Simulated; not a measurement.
# Timings for C2H5NS: LDA, CCSD(T) and more

C2H5NS (SMILES C1NCS1) has 9 atoms, and is taken here as neutral and with spin multiplicity 1. A run at the CCSD(T)/def2-TZVPP level (205 basis functions) finished in 29 s, on 2 threads of an Intel Xeon Platinum 8488C (Sapphire Rapids). Every run below took under a minute.

Neighbour distances: C–S 1.83 Å, C–N 1.46 Å, N–H 1.01 Å, C–H 1.09 to 1.10 Å. Single points, run with an electronic-structure code. Each one ran with 2 threads of an Intel Xeon Platinum 8488C (Sapphire Rapids).

| Method | Basis | Energy (hartree) | Correlation energy (hartree) | HOMO–LUMO gap (eV) | Dipole (D) | Wall time | Notes |
| --- | --- | --- | --- | --- | --- | --- | --- |
| LDA | def2-TZVPP (205 functions) | −529.63095 | – | 3.78 | – | 1.6 s |  |
| revPBE-D4 | def2-TZVPP (205 functions) | −532.09749 | – | 3.95 | – | 2.5 s |  |
| B97M-V | def2-TZVPP (205 functions) | −532.07289 | – | 4.52 | – | 9.5 s |  |
| r²SCAN-D4 | def2-TZVPP (205 functions) | −532.07658 | – | 4.37 | 2.02 | 4.1 s | also forces |
| HSE06-D4 | def2-TZVPP (205 functions) | −531.87898 | – | 5.42 | – | 3.7 s |  |
| PBE0-D4 | def2-TZVPP (205 functions) | −531.89426 | – | 6.21 | – | 3.5 s |  |
| ωB97X-V | def2-TZVPP (205 functions) | −532.08623 | – | 10.84 | – | 7.5 s |  |
| PBE-QIDH | def2-TZVPP (205 functions) | −531.78249 | – | – | – | 6.5 s | 8 frozen orbitals |
| MP2 | def2-QZVPP (391 functions) | −531.43000 | −0.77068 | – | – | 28 s | 8 frozen orbitals |
| RPA@PBE | def2-TZVPP (205 functions) | −531.77793 | −1.17882 | – | – | 6.0 s | 8 frozen orbitals |
| CCSD(T) | def2-TZVPP (205 functions) | −531.43150 | −0.78978 | – | – | 29 s | 8 frozen orbitals |

On like hardware and at like settings, PBE-QIDH/def2-TZVPP took about 4.0 times as long as LDA/def2-TZVPP, RPA@PBE/def2-TZVPP about 3.7 times and CCSD(T)/def2-TZVPP about 18 times. No ratio to LDA/def2-TZVPP is drawn for r²SCAN-D4/def2-TZVPP or MP2/def2-QZVPP, since the runs differ in settings.

The CCSD(T)/def2-TZVPP run was launched with `dft run in.yaml --threads 2 --pin off --events-out ev --progress --plain --max-ram 4352MiB`.

Times are wall-clock times, each measured once on a host shared with other jobs, which makes it rough. The program was a development build of December 2026, and later builds may differ in speed. Unless noted, its times include a search for a lower state from other starts. The results hold for the settings shown, and need not be converged.
